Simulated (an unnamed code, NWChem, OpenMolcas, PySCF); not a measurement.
# What PBE and CCSD(T) cost for InNH2F2

InNH2F2 (SMILES [NH2][In]([F])[F]) has 6 atoms, and is taken here as neutral and with spin multiplicity 1. A run at the CCSD(T)/def2-TZVPP level (171 basis functions) finished in PySCF, on 2 threads of an Intel Xeon Platinum 8259CL (Cascade Lake).

Neighbour distances: In–F 1.95 Å, In–N 2.03 Å, N–H 1.02 Å. Single points, run with the unnamed code. Settings: def2-SVP (78 functions); core potential. Each one ran with 1 thread of an Arm Neoverse V2.

| Method | Energy (hartree) | Correlation energy (hartree) | Wall time | Notes |
| --- | --- | --- | --- | --- |
| BLYP | −445.53996 | – | 1.2 s |  |
| PBE | −445.36586 | – | 1.3 s |  |
| r²SCAN | −445.57415 | – | 2.9 s |  |
| HF | −443.53827 | – | 0.70 s |  |
| B3LYP | −445.68082 | – | 2.0 s |  |
| PBE0-D4 | −445.36500 | – | 1.9 s |  |
| ωB97M-V | −445.49018 | – | 9.3 s |  |
| B2PLYP | −445.14499 | – | 3.0 s | 7 frozen orbitals |
| MP2 | −444.17661 | −0.63833 | 0.91 s | 7 frozen orbitals |
| RPA@PBE | −444.44161 | −0.96668 | 2.9 s | 7 frozen orbitals |
| CCSD(T) | −444.20343 | −0.66516 | 6.9 s | 7 frozen orbitals |

With matching settings and hardware, ωB97M-V took about 7.3 times as long as PBE, B2PLYP about 2.4 times and RPA@PBE about 2.3 times. No ratio to PBE is drawn for r²SCAN, MP2 or CCSD(T), because of different settings or a very short run. MP2 gives 96 % of the correlation energy of CCSD(T).

Another geometry was used too. Neighbour distances: In–F 1.94 Å, In–N 2.00 Å, N–H 1.01 Å. Single points, run with OpenMolcas 26.06. Settings: def2-SVPD (114 functions); core potential. Each run used 1 thread of an Intel Xeon Platinum 8259CL (Cascade Lake).

| Method | Energy (hartree) | Correlation energy (hartree) | HOMO–LUMO gap (eV) | Dipole (D) | Notes |
| --- | --- | --- | --- | --- | --- |
| PBE | −445.40430 | – | 3.80 | 3.86 | also forces |
| r²SCAN | −445.60768 | – | 4.39 | 3.90 | also forces |
| HF | −443.57048 | – | 12.32 | 3.99 | also forces |
| PBE0 | −445.39814 | – | 6.14 | 3.93 | also forces |
| MP2 | −444.25342 | −0.68293 | – | – | 7 frozen orbitals |

Neighbour distances: In–F 1.94 Å, In–N 2.00 Å, N–H 1.01 Å. Single points, run with PySCF 2.14.0. Settings: def2-TZVPP (171 functions); density fitting; core potential. Each run used 2 threads of an Intel Xeon Platinum 8259CL (Cascade Lake).

| Method | Energy (hartree) | Correlation energy (hartree) | HOMO–LUMO gap (eV) | Dipole (D) | Notes |
| --- | --- | --- | --- | --- | --- |
| PBE-D4 | −445.71276 | – | 3.81 | 3.78 |  |
| r²SCAN-D4 | −445.92082 | – | 4.36 | 3.84 |  |
| PBE0-D4 | −445.70595 | – | 6.16 | 3.87 |  |
| B2PLYP | −445.60244 | – | – | – | 7 frozen orbitals |
| MP2 | −444.88272 | −1.00235 | – | – | 7 frozen orbitals |
| CCSD(T) | −444.91126 | −1.03088 | – | – | 7 frozen orbitals |

MP2 gives 97 % of the correlation energy of CCSD(T).

Neighbour distances: In–F 1.94 Å, In–N 2.00 Å, N–H 1.01 Å. Single points with forces, run with NWChem 7.3.0. Settings: def2-SVPD (114 functions); core potential. Each run used 1 thread of an Intel Xeon 6975P-C (Granite Rapids).

| Method | Energy (hartree) | Correlation energy (hartree) | HOMO–LUMO gap (eV) | Dipole (D) | Notes |
| --- | --- | --- | --- | --- | --- |
| PBE | −445.40430 | – | 3.80 | 3.86 |  |
| HF | −443.57048 | – | 12.32 | 3.99 |  |
| B3LYP | −445.71983 | – | 5.55 | 3.95 |  |
| MP2 | −444.25342 | −0.68293 | – | – | 7 frozen orbitals |

The CCSD(T)/def2-TZVPP run was launched with `python input.py`.

Each time is the wall time of a single run on a shared host, where other jobs can slow it. The unnamed code was a development build of December 2026, and later builds may differ in speed. Unless noted, its times include a search for a lower state from other starts. The results hold for the settings shown, and need not be converged.
